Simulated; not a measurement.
# C2FLiMg: results and run times by method

C2FLiMg has 5 atoms, and is taken here as neutral and with spin multiplicity 1. A run at the CCSD(T)/def2-TZVPP level (144 basis functions) finished in 60 s, on 1 thread of an AMD EPYC (Zen 3). Every run below took under five minutes.

Neighbour distances include: Mg–F 1.86 Å, Mg–C 2.03 to 2.18 Å, Li–Mg 2.62 Å, C–C 1.28 Å. Single points, computed with an electronic-structure code. Hardware for each run: 1 thread of an AMD EPYC (Zen 3).

| Method | Basis | Energy (hartree) | Correlation energy (hartree) | HOMO–LUMO gap (eV) | Dipole (D) | Wall time | Notes |
| --- | --- | --- | --- | --- | --- | --- | --- |
| PBE0 | def2-TZVPD (166 functions) | −383.41980 | – | 3.78 | 6.35 | 19 s | also forces |
| CCSD(T) | def2-TZVPP (144 functions) | −383.15176 | −0.83344 | – | – | 60 s | 4 frozen orbitals |

No ratio is drawn from the two times, since the runs differ in settings.

The CCSD(T)/def2-TZVPP run was launched with `dft run input.yaml --threads 1 --pin off --max-ram 2610MiB --events-out events.jsonl --progress --plain --runs-dir runs`.

Each time is the wall time of a single run on a shared host, where other jobs can slow it. The times of the program are those of a development build of December 2026. Unless noted, its times include a search for a lower state from other starts. The results hold for the settings shown, and need not be converged.
